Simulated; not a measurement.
# MoAl31As32 at 2 levels of theory: results, times and hardware

The system is a supercell of composition MoAl31As32 with a charge of −1 per cell. A run at the HSE06 level (64 atoms, 1×1×1 shifted k mesh) needed 40 s, on one NVIDIA GB300 GPU and 8 threads of an Arm Neoverse V2. Every run below took under a minute.

Cell: 64 atoms, edges of 11.348 Å, angles of 90°, 22.83 Å³ per atom. Single point with forces, populations and analysis of states, computed with an electronic-structure code. Settings: plane waves to 420 eV with PAW; a 1×1×1 shifted k mesh; no spin polarisation; symmetry off. HSE06 took 40 s on one NVIDIA GB300 GPU and 8 threads of an Arm Neoverse V2. Result: gap 1.22 eV, largest force 0.451 eV/Å.

Starting cell: 64 atoms, edges of 11.348 Å, angles of 90°, 22.83 Å³ per atom. Its atoms' positions may differ from those above. Relaxation of the atoms, computed with an electronic-structure code. Further output: populations. Settings: plane waves to 420 eV with PAW; a 1×1×1 shifted k mesh; no spin polarisation; symmetry off. PBEsol took 6.3 s on one NVIDIA GB300 GPU and 8 threads of an Arm Neoverse V2. Result: gap 0.39 eV.

The HSE06 run was launched with `dft run in.yaml --threads 8 --pin off --max-ram 118750MiB --runs-dir r --events-out ev --progress --plain --backend cuda --devices 0,`.

Each time is the wall time of a single run on a shared host, where other jobs can slow it. Other jobs may have used the GPU too. The program was a development build of December 2026, and later builds may differ in speed. Gaps lie between the cell's highest filled and lowest empty level on the k mesh. The results hold for the settings shown, and need not be converged.
